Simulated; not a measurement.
# What r²SCAN and CCSD(T) cost for C5H9FS

C5H9FS (SMILES CC(=S)C(C)(C)F) has 16 atoms, and is taken here as neutral and with spin multiplicity 1. A run at the CCSD(T)/def2-SVP level (147 basis functions) needed 32 s, on 4 threads of an Arm Neoverse V1.

Neighbour distances: C–S 1.63 Å, C–F 1.39 Å, C–C 1.49 to 1.53 Å, C–H 1.10 Å. Single points, computed with an electronic-structure code. Each run used 4 threads of an Arm Neoverse V1.
- MP2 (def2-TZVPP, 354 functions; 11 frozen orbitals): 11 s; energy −692.93852 hartree, correlation energy −1.27552 hartree
- CCSD(T) (def2-SVP, 147 functions; 11 frozen orbitals): 32 s; energy −692.31128 hartree, correlation energy −1.12232 hartree

No cost ratio is given, since the runs differ in settings.

Another geometry was used too. Neighbour distances: C–S 1.62 Å, C–F 1.39 Å, C–C 1.49 to 1.53 Å, C–H 1.08 to 1.09 Å. Single point, computed with an electronic-structure code. Settings: def2-SVP (147 functions); no search from other starts. r²SCAN-D4 took 2.1 s on 4 threads of an Arm Neoverse V1. Result: energy −693.43679 hartree.

The CCSD(T)/def2-SVP run was launched with `dft run input.yaml --threads 4 --pin off --max-ram 7830MiB --events-out events.jsonl --progress --plain --runs-dir runs`.

Each time is the wall time of a single run on a shared host, where other jobs can slow it. The program was a development build of December 2026, and later builds may differ in speed. Unless noted, its times include a search for a lower state from other starts. Results belong to these settings; their convergence is not shown here.
